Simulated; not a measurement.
# How long does r²SCAN take for MgIr?

The system is a crystal of composition MgIr. A run at the r²SCAN level (4 atoms, 8×12×8 k mesh) took 14 s, on 4 threads of an Arm Neoverse V1.

Cell: 4 atoms, space group Pmma, edges of 4.414, 3.120 and 4.414 Å, angles of 90°, 15.20 Å³ per atom. Single points with forces and stress, computed with an electronic-structure code. Settings: no spin polarisation.
- PBE (plane waves to 420 eV with PAW; 4×6×4 mesh): 4.0 s on 1 thread of an Arm Neoverse V1; no gap, pressure −0.4 GPa, largest force 0.021 eV/Å
- PBEsol (plane waves to 420 eV with PAW; 10×12×10 mesh; also analysis of states): 1.9 min on 1 thread of an Arm Neoverse V1; no gap, pressure −5.3 GPa, largest force 0.009 eV/Å
- r²SCAN (plane waves to 500 eV with PAW; 8×12×8 mesh): 14 s on 4 threads of an Arm Neoverse V1; no gap, pressure −4.3 GPa, largest force 0.033 eV/Å

No ratio to PBE is drawn for r²SCAN, since the runs differ in hardware and settings.

The r²SCAN run was launched with `dft run input.yaml --threads 4 --pin off --max-ram 9216MiB --backend cpu --events-out ev --progress --plain --runs-dir out`.

Each time is the wall time of a single run on a host shared with other jobs, which makes it rough. The program was a development build of December 2026, and later builds may differ in speed. The results hold for the settings shown, and need not be converged.
